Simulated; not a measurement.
# Timings for Cs5: PBE, CCSD(T) and more

Cs5 has 5 atoms, and is taken here as neutral and with spin multiplicity 4, which need not be its ground state. A run at the CCSD(T)/def2-SVP level (120 basis functions) finished in 2.6 min, on 4 threads of an Arm Neoverse V1, building on an earlier run. Every run below took under five minutes.

Neighbour distances: Cs–Cs 5.18 to 5.63 Å. Single points, computed with an electronic-structure code. Settings: unrestricted; no search from other starts; core potential; started from an earlier run. Each one ran with 4 threads of an Arm Neoverse V1.

| Method | Basis | Energy (hartree) | Correlation energy (hartree) | Wall time | Notes |
| --- | --- | --- | --- | --- | --- |
| PBE | def2-TZVP (145 functions) | −100.79329 | – | 7.5 s |  |
| r²SCAN | def2-TZVP (145 functions) | −100.79414 | – | 20 s |  |
| HF | def2-TZVP (145 functions) | −99.27539 | – | 6.0 s |  |
| CAM-B3LYP | def2-TZVP (145 functions) | −100.57965 | – | 25 s |  |
| PBE0 | def2-TZVP (145 functions) | −100.75271 | – | 9.0 s |  |
| r²SCAN0 | def2-TZVP (145 functions) | −100.71005 | – | 29 s |  |
| B2PLYP | def2-TZVP (145 functions) | −100.33875 | – | 20 s | no frozen orbitals |
| MP2 | def2-TZVP (145 functions) | −99.82964 | −0.55425 | 6.0 s | no frozen orbitals |
| RPA@PBE | def2-TZVP (145 functions) | −100.13450 | −0.88328 | 11 s | no frozen orbitals |
| CCSD(T) | def2-SVP (120 functions) | −99.54736 | −0.27346 | 2.6 min | no frozen orbitals |

No ratio to PBE/def2-TZVP is drawn for the higher levels, because of different settings or a start from an earlier run. ⟨S²⟩ of the unrestricted determinant reaches 4.12, against 3.75 for a pure spin state.

The CCSD(T)/def2-SVP run was launched with `dft run in.yaml --threads 4 --pin off --events-out ev --progress --plain --max-ram 3916MiB`.

Times are wall-clock times, each measured once on a shared host, where other jobs can slow it. The program was a development build of December 2026, and later builds may differ in speed. Results belong to these settings; their convergence is not shown here.
